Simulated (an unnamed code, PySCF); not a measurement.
# What PBE and CCSD(T) cost for C4H7FS

C4H7FS (SMILES CC=C(F)SC) has 13 atoms, and is taken here as neutral and with spin multiplicity 1. A run at the CCSD(T)/def2-TZVPP level (295 basis functions) finished in 4.0 s in the unnamed code, on one NVIDIA H100 GPU and 2 threads of an AMD EPYC 7R13 (Zen 3).

Neighbour distances: C–S 1.74 to 1.80 Å, C–F 1.35 Å, C–C 1.33 to 1.49 Å, C–H 1.08 to 1.09 Å. Single points, computed with the unnamed code. Each run used one NVIDIA H100 GPU and 2 threads of an AMD EPYC 7R13 (Zen 3).

| Method | Basis | Energy (hartree) | Correlation energy (hartree) | HOMO–LUMO gap (eV) | Dipole (D) | Wall time | Notes |
| --- | --- | --- | --- | --- | --- | --- | --- |
| PBE-D4 | def2-TZVPP (295 functions) | −654.29850 | – | 4.40 | 1.18 | 2.1 s | also forces |
| r²SCAN-D4 | def2-TZVPP (295 functions) | −654.60459 | – | 4.81 | 1.24 | 2.2 s | also forces |
| PBE0-D4 | def2-TZVPP (295 functions) | −654.34855 | – | 6.51 | – | 1.9 s |  |
| ωB97M-V | def2-TZVPP (295 functions) | −654.63915 | – | 10.71 | 1.23 | 3.8 s | also forces |
| ωB97X-V | def2-TZVPP (295 functions) | −654.62706 | – | 10.99 | – | 3.1 s |  |
| B2PLYP | def2-TZVPP (295 functions) | −654.43802 | – | – | – | 2.8 s | 10 frozen orbitals |
| MP2 | def2-QZVPP (565 functions) | −653.80195 | −1.17595 | – | – | 3.4 s | 10 frozen orbitals |
| CCSD(T) | def2-TZVPP (295 functions) | −653.79402 | −1.19075 | – | – | 4.0 s | 10 frozen orbitals |

No ratio to PBE-D4/def2-TZVPP is drawn for the higher levels, because of different settings or a GPU on a shared host.

Another geometry was used too. Neighbour distances: C–S 1.77 to 1.82 Å, C–F 1.35 Å, C–C 1.33 to 1.49 Å, C–H 1.08 to 1.09 Å. NMR calculations, computed with PySCF 2.14.0 (with in-house routines). Settings: density fitting. Each run used 1 thread of an Intel Xeon Platinum 8259CL (Cascade Lake).

| Method | Basis | Mean C shielding (ppm) | Mean H shielding (ppm) | HOMO–LUMO gap (eV) | Notes |
| --- | --- | --- | --- | --- | --- |
| PW91 | ANO-RCC-VDZP (123 functions) | 114.9 | 29.21 | 4.07 |  |
| BHandHLYP | aug-pcSseg-1 (226 functions) | 110.0 | 29.21 | 7.23 | continuum solvent, chloroform |

The CCSD(T)/def2-TZVPP run was launched with `dft run in.yaml --threads 2 --pin off --events-out ev --progress --plain --max-ram 22528MiB --backend cuda --devices 0, --max-vram 18GiB`.

Times are wall-clock times, each measured once on a shared host, where other jobs can slow it. Other jobs may have used the GPU too. The times of the unnamed code are those of a development build of December 2026. Unless noted, its times include a search for a lower state from other starts. The results hold for the settings shown, and need not be converged.
